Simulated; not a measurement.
# Timings for CH3AlF2Ga: r²SCAN and PBE0

CH3AlF2Ga (SMILES [CH3][Ga+][Al]([F])[F]) has 8 atoms, and is taken here with a charge of +1 and with spin multiplicity 3, which need not be its ground state. A run at the PBE0/def2-TZVPD level (241 basis functions) took 20 s, on 2 threads of an Intel Xeon Platinum 8259CL (Cascade Lake). Every run below took under a minute.

Neighbour distances: Ga–Al 2.53 Å, Ga–C 1.92 Å, Al–F 1.64 Å, C–H 1.10 Å. Single point, run with an electronic-structure code. Settings: def2-TZVPD (241 functions); unrestricted. PBE0 took 20 s on 2 threads of an Intel Xeon Platinum 8259CL (Cascade Lake). Result: energy −2406.14904 hartree.

Another geometry was used too. Neighbour distances: Ga–Al 2.55 Å, Ga–C 2.06 Å, Al–F 1.63 to 1.64 Å, C–H 1.10 Å. Single point, run with an electronic-structure code. Settings: def2-SVP (107 functions); unrestricted; no search from other starts. r²SCAN-D4 took 2.9 s on 2 threads of an Intel Xeon Platinum 8259CL (Cascade Lake). Result: energy −2405.98296 hartree.

The PBE0/def2-TZVPD run was launched with `dft run input.yaml --threads 2 --pin off --max-ram 4350MiB --events-out events.jsonl --progress --plain --runs-dir runs`.

Each time is the wall time of a single run on a shared host, where other jobs can slow it. The times of the program are those of a development build of December 2026. Unless noted, its times include a search for a lower state from other starts. Results belong to these settings; their convergence is not shown here.
